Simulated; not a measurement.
# PtPd3B2: results and run times by method

The system is a crystal of composition PtPd3B2. A run at the r²SCAN level (6 atoms, 8×8×6 k mesh) needed 24 s, on 1 thread of an Intel Xeon 6975P-C (Granite Rapids).

Cell: 6 atoms, space group P-4m2, edges of 3.827, 3.827 and 5.332 Å, angles of 90°, 13.01 Å³ per atom. Single points with forces and stress, computed with an electronic-structure code. Settings: an 8×8×6 k mesh; no spin polarisation. Each one ran with 1 thread of an Intel Xeon 6975P-C (Granite Rapids).

| Method | Basis | Gap (eV) | Pressure (GPa) | Largest force (eV/Å) | Wall time | Notes |
| --- | --- | --- | --- | --- | --- | --- |
| PBE | PAW, 420 eV | none | 0.0 | 0.001 | 1.8 min | also bands on a path, DOS, Bader charges, populations and fields on a grid |
| r²SCAN | PAW, 500 eV | none | −3.4 | 0.174 | 24 s |  |

No ratio is drawn from the two times, since the runs differ in settings.

The r²SCAN run was launched with `dft run input.yaml --threads 1 --pin off --max-ram 2560MiB --backend cpu --events-out ev --progress --plain --runs-dir out`.

Times are wall-clock times, each measured once on a host shared with other jobs, which makes it rough. The program was a development build of December 2026, and later builds may differ in speed. The results hold for the settings shown, and need not be converged.
